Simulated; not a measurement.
# What PBE and r²SCAN cost for In3Sb

The system is a crystal of composition In3Sb. A run at the r²SCAN level (8 atoms, 6×6×6 k mesh) needed 91 s, on 1 thread of an Arm Neoverse V2. Every run below took under five minutes.

Cell: 8 atoms, space group Pmmn, edges of 5.219, 6.801 and 6.383 Å, angles of 90°, 28.32 Å³ per atom. Single points with forces and stress, run with an electronic-structure code. Settings: a 6×6×6 k mesh; no spin polarisation. Each one ran with 1 thread of an Arm Neoverse V2.

| Method | Basis | Gap (eV) | Pressure (GPa) | Largest force (eV/Å) | Wall time | Notes |
| --- | --- | --- | --- | --- | --- | --- |
| PBE | PAW, 420 eV | none | 0.0 | 0.001 | 4.6 min | also bands on a path, DOS, Bader charges, populations and fields on a grid |
| r²SCAN | PAW, 500 eV | none | −1.2 | 0.117 | 91 s |  |

No ratio is drawn from the two times, since the runs differ in settings.

The r²SCAN run was launched with `dft run input.yaml --threads 1 --pin off --max-ram 2560MiB --backend cpu --events-out ev --progress --plain --runs-dir out`.

Each time is the wall time of a single run on a host shared with other jobs, which makes it rough. The program was a development build of December 2026, and later builds may differ in speed. Results belong to these settings; their convergence is not shown here.
